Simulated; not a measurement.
# C5H10AlN: results and run times by method

C5H10AlN has 17 atoms, and is taken here as neutral and with spin multiplicity 1. A run at the CCSD(T)/def2-SVP level (152 basis functions) finished in 37 s, on 4 threads of an Arm Neoverse V1. Every run below took under a minute.

Neighbour distances include: Al–N 1.81 Å, C–N 1.26 Å, C–C 1.35 to 1.57 Å, Al–H 1.59 Å. Single points, computed with an electronic-structure code. Each run used 4 threads of an Arm Neoverse V1.

| Method | Basis | Energy (hartree) | Correlation energy (hartree) | Wall time | Notes |
| --- | --- | --- | --- | --- | --- |
| MP2 | def2-TZVPP (368 functions) | −492.72976 | −1.11271 | 11 s | 11 frozen orbitals |
| CCSD(T) | def2-SVP (152 functions) | −492.27530 | −1.02049 | 37 s | 11 frozen orbitals |

No cost ratio is given, since the runs differ in settings.

Another geometry was used too. Neighbour distances include: Al–N 1.80 Å, C–N 1.25 Å, C–C 1.34 to 1.56 Å, Al–H 1.55 Å. Single point, run with an electronic-structure code. Settings: def2-SVP (152 functions); no search from other starts. r²SCAN-D4 took 2.4 s on 4 threads of an Arm Neoverse V1. Result: energy −493.26928 hartree.

The CCSD(T)/def2-SVP run was launched with `dft run input.yaml --threads 4 --pin off --max-ram 7830MiB --events-out events.jsonl --progress --plain --runs-dir runs`.

Each time is the wall time of a single run on a shared host, where other jobs can slow it. The times of the program are those of a development build of December 2026. Unless noted, its times include a search for a lower state from other starts. The results hold for the settings shown, and need not be converged.
